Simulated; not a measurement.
# SiIF2 at 12 levels of theory: results, times and hardware

SiIF2 (SMILES F[Si](F)I) has 4 atoms, and is taken here as neutral and with spin multiplicity 2. A run at the CCSD(T)/def2-TZVPP level (154 basis functions) finished in 40 s, on 4 threads of an Arm Neoverse V1. Every run below took under a minute.

Neighbour distances: Si–I 2.44 Å, Si–F 1.59 Å. Single points, computed with an electronic-structure code. Settings: unrestricted; core potential. Each one ran with 4 threads of an Arm Neoverse V1.

| Method | Basis | Energy (hartree) | Correlation energy (hartree) | Dipole (D) | Wall time | Notes |
| --- | --- | --- | --- | --- | --- | --- |
| LDA | def2-TZVPP (154 functions) | −784.28408 | – | – | 0.85 s |  |
| BLYP-D4 | def2-TZVPP (154 functions) | −787.05635 | – | – | 1.6 s |  |
| B97M-V | def2-TZVPP (154 functions) | −786.94770 | – | – | 6.0 s |  |
| r²SCAN-D4 | def2-TZVPP (154 functions) | −787.12817 | – | 0.95 | 4.0 s | also forces |
| BHLYP-D4 | def2-TZVPP (154 functions) | −787.00172 | – | – | 2.2 s |  |
| HSE06-D4 | def2-TZVPP (154 functions) | −786.80317 | – | – | 2.5 s |  |
| PBE0-D4 | def2-TZVPP (154 functions) | −786.81894 | – | – | 2.5 s |  |
| B2PLYP | def2-TZVPP (154 functions) | −786.72579 | – | – | 3.4 s | 11 frozen orbitals |
| MP2 | def2-QZVPP (266 functions) | −786.04462 | −1.31128 | – | 7.0 s | 11 frozen orbitals |
| RPA@PBE | def2-TZVPP (154 functions) | −786.16258 | −1.50682 | – | 3.2 s | 11 frozen orbitals |
| CCSD(T) | def2-TZVPP (154 functions) | −785.79850 | −1.08585 | – | 40 s | 11 frozen orbitals |

No ratio to LDA/def2-TZVPP is drawn for the higher levels, because of different settings or searches for a lower state.

Another geometry was used too. Neighbour distances: Si–I 2.73 Å, Si–F 1.78 Å. The geometry need not be a minimum. Single point, run with an electronic-structure code. Settings: STO-3G (46 functions); unrestricted. CCSDT (25 frozen orbitals) took 3.8 s on 4 threads of an Arm Neoverse V1. Result: energy −7332.47633 hartree, correlation energy −0.10901 hartree.

The CCSD(T)/def2-TZVPP run was launched with `dft run in.yaml --threads 4 --pin off --events-out ev --progress --plain --max-ram 10444MiB`.

Times are wall-clock times, each measured once on a shared host, where other jobs can slow it. The program was a development build of December 2026, and later builds may differ in speed. Unless noted, its times include a search for a lower state from other starts. The results hold for the settings shown, and need not be converged.
